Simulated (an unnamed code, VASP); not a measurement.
# The cost of calculations on Ag6Zn3Se3

The system is an interface cell of composition Ag6Zn3Se3. A run at the r²SCAN level (12 atoms, 9×9×2 k mesh) needed 31 min in VASP, with 1 MPI rank on an AMD EPYC (Zen 5).

Cell: 12 atoms, edges of 4.006, 4.006 and 15.317 Å, angles of 90°. Single point with forces and stress, computed with VASP 6.6.1. Settings: plane waves to 440 eV with PAW (Ag, Se, Zn); a 9×9×2 k mesh; no spin polarisation. r²SCAN took 31 min with 1 MPI rank on an AMD EPYC (Zen 5). Result: no gap, largest force 0.027 eV/Å.

The time of r²SCAN includes a first step with PBE, which took 8.0 min.

Another structure of this composition, at the start: 12 atoms, edges of 4.006, 4.006 and 15.881 Å, angles of 90°. Relaxation of the atoms and part of the cell, run with the unnamed code. Further output: populations and fields on a grid. Settings: plane waves to 500 eV with PAW; a 9×9×2 k mesh; no spin polarisation; r²SCAN. Result: no gap.

Another structure of this composition, at the start: 12 atoms, edges of 4.053, 4.053 and 15.966 Å, angles of 90°. Relaxation of the atoms and part of the cell, computed with the unnamed code. Further output: populations and fields on a grid. Settings: plane waves to 420 eV with PAW; a 9×9×2 k mesh; no spin polarisation; PBE. Result: no gap.

Each step of the r²SCAN (VASP) run was launched with `mpirun -np 1 vasp_std > vasp.out`.

Times are wall-clock times, each measured once on a shared host, where other jobs can slow it. The unnamed code was a development build of December 2026. Results belong to these settings; their convergence is not shown here.
